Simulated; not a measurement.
# CH4Pt at 7 levels of theory: results, times and hardware

CH4Pt (SMILES [CH3][PtH]) has 6 atoms, and is taken here as neutral and with spin multiplicity 1. A run at the PBE0-D4/def2-SVP level (66 basis functions) took 0.97 s, on 4 threads of an Intel Xeon at 2.5 GHz (Skylake/Cascade Lake).

Neighbour distances: Pt–C 1.97 Å, Pt–H 1.51 Å, C–H 1.09 to 1.10 Å. Single points, run with an electronic-structure code. Settings: core potential. Each run used 4 threads of an Intel Xeon at 2.5 GHz (Skylake/Cascade Lake).

| Method | Basis | Energy (hartree) | Wall time | Notes |
| --- | --- | --- | --- | --- |
| LDA | def2-TZVPP | −159.29208 | 0.99 s |  |
| PBE-D4 | def2-TZVPP | −159.84886 | 1.5 s |  |
| r²SCAN-D4 | def2-TZVPP | −159.88508 | 2.4 s |  |
| B3LYP-D4 | def2-TZVPP | −159.91090 | 2.0 s |  |
| PBE0-D4 | def2-SVP (66 functions) | −159.74008 | 0.97 s |  |
| ωB97M-V | def2-TZVPP | −159.72031 | 5.5 s |  |
| B2PLYP | def2-TZVPP | −159.67413 | 3.5 s | 1 frozen orbital |

With matching settings and hardware, r²SCAN-D4/def2-TZVPP took about 1.5 times as long as PBE-D4/def2-TZVPP, ωB97M-V/def2-TZVPP about 3.6 times and B2PLYP/def2-TZVPP about 2.3 times. No ratio to PBE-D4/def2-TZVPP is drawn for PBE0-D4/def2-SVP, since the runs differ in settings.

The PBE0-D4/def2-SVP run was launched with `dft run input.yaml --threads 4 --pin off --max-ram 10240MiB --backend cpu --events-out ev --progress --plain --runs-dir out`.

Each time is the wall time of a single run on a shared host, where other jobs can slow it. The times of the program are those of a development build of December 2026. Unless noted, its times include a search for a lower state from other starts. The results hold for the settings shown, and need not be converged.
